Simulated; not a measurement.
# How long does CCSD(T) take for H2SO2?

H2SO2 has 5 atoms, and is taken here as neutral and with spin multiplicity 1. A run at the CCSD(T)/def2-TZVPP level (132 basis functions) finished in 9.0 s, on 2 threads of an Arm Neoverse V2. Every run below took under ten seconds.

Neighbour distances: S–O 1.46 to 1.64 Å, S–H 1.37 Å, O–H 0.97 Å. Single points, computed with an electronic-structure code. Settings: def2-TZVPP (132 functions). Hardware for each run: 2 threads of an Arm Neoverse V2.
- PBE-D4: 0.80 s; energy −549.56902 hartree
- r²SCAN-D4: 1.8 s; energy −549.78775 hartree
- B3LYP-D4: 0.95 s; energy −549.90509 hartree
- PBE0-D4: 0.95 s; energy −549.58848 hartree, HOMO–LUMO gap 6.92 eV
- ωB97M-V: 3.1 s; energy −549.81721 hartree
- CCSD(T) (7 frozen orbitals): 9.0 s; energy −549.15361 hartree, correlation energy −0.70903 hartree

On like hardware and at like settings, ωB97M-V took about 1.7 times as long as r²SCAN-D4, and CCSD(T) about 5.1 times. No ratio to r²SCAN-D4 is drawn for B3LYP-D4 or PBE0-D4, because of a very short run.

The CCSD(T) run was launched with `dft run in.yaml --threads 2 --pin off --events-out ev --progress --plain --max-ram 4352MiB`.

Times are wall-clock times, each measured once on a host shared with other jobs, which makes it rough. The times of the program are those of a development build of December 2026. Unless noted, its times include a search for a lower state from other starts. Results belong to these settings; their convergence is not shown here.
